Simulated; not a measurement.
# The cost of calculations on CLiSSe

CLiSSe (SMILES [S][C]1=[Se+][Li-]1) has 4 atoms, and is taken here as neutral and with spin multiplicity 2. A run at the CCSD(T)/def2-SVP level (73 basis functions) finished in 20 s, on 1 thread of an Intel Xeon at 2.5 GHz (Skylake/Cascade Lake). Every run below took under a minute.

Neighbour distances: C–Se 1.84 Å, Li–Se 2.37 Å, C–S 1.61 Å, Li–C 2.07 Å. Single points, run with an electronic-structure code. Settings: unrestricted. Hardware for each run: 1 thread of an Intel Xeon at 2.5 GHz (Skylake/Cascade Lake).
- PBE0 (def2-TZVPD, 157 functions; also forces): 26 s; energy −2844.91214 hartree, dipole 5.94 D
- MP2 (def2-TZVPP, 140 functions; 15 frozen orbitals): 23 s; energy −2843.33552 hartree, correlation energy −0.62081 hartree
- CCSD(T) (def2-SVP, 73 functions; 15 frozen orbitals): 20 s; energy −2842.74838 hartree, correlation energy −0.52093 hartree

No ratio to PBE0/def2-TZVPD is drawn for MP2/def2-TZVPP or CCSD(T)/def2-SVP, since the runs differ in settings.

Another geometry was used too. Neighbour distances: C–Se 1.84 Å, Li–Se 2.42 Å, C–S 1.61 Å, Li–C 2.06 Å. Single point, computed with an electronic-structure code. Settings: def2-SVP (73 functions); unrestricted; no search from other starts. r²SCAN-D4 took 6.3 s on 1 thread of an Intel Xeon at 2.5 GHz (Skylake/Cascade Lake). Result: energy −2844.86662 hartree.

The CCSD(T)/def2-SVP run was launched with `dft run input.yaml --threads 1 --pin off --max-ram 2610MiB --events-out events.jsonl --progress --plain --runs-dir runs`.

Each time is the wall time of a single run on a host shared with other jobs, which makes it rough. The times of the program are those of a development build of December 2026. Unless noted, its times include a search for a lower state from other starts. Results belong to these settings; their convergence is not shown here.
